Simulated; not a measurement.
# Si47C48: results and run times by method

The system is a supercell of composition Si47C48 with a charge of +1 per cell. A run at the HSE06 level (95 atoms, 1×1×1 shifted k mesh) needed 55 s, on one NVIDIA H100 GPU and 4 threads of an AMD EPYC 7R13 (Zen 3), building on an earlier run.

Cell: 95 atoms, edges of 10.718, 10.718 and 10.129 Å, angles of 90°, 90° and 120°, 10.61 Å³ per atom. Single points with forces, run with an electronic-structure code. Settings: a 1×1×1 shifted k mesh; spin-polarised; total moment held. Each one ran with one NVIDIA H100 GPU and 4 threads of an AMD EPYC 7R13 (Zen 3).
- PBE (plane waves to 420 eV with PAW (an earlier set); started from an earlier run): 2.1 s; no gap, largest force 0.003 eV/Å, net moment 3.00 μB
- r²SCAN (plane waves to 500 eV with PAW (an earlier set)): 3.4 s; gap 0.11 eV, largest force 0.635 eV/Å, net moment 3.00 μB
- HSE06 (plane waves to 420 eV with PAW (an earlier set); started from an earlier run; also populations, field gradients and analysis of states): 55 s; largest force 0.258 eV/Å

No ratio to PBE is drawn for r²SCAN or HSE06, since the runs differ in settings. At one k point in this cell, the results of HSE06 may be off.

Times are wall-clock times, each measured once on a shared host, where other jobs can slow it. Other jobs may have used the GPU too. The program was a development build of December 2026, and later builds may differ in speed. With spin, its times can include a search for a lower state. Gaps lie between the cell's highest filled and lowest empty level on the k mesh. The 1×1×1 mesh is coarse, and a denser one would cost more. Results belong to these settings; their convergence is not shown here.
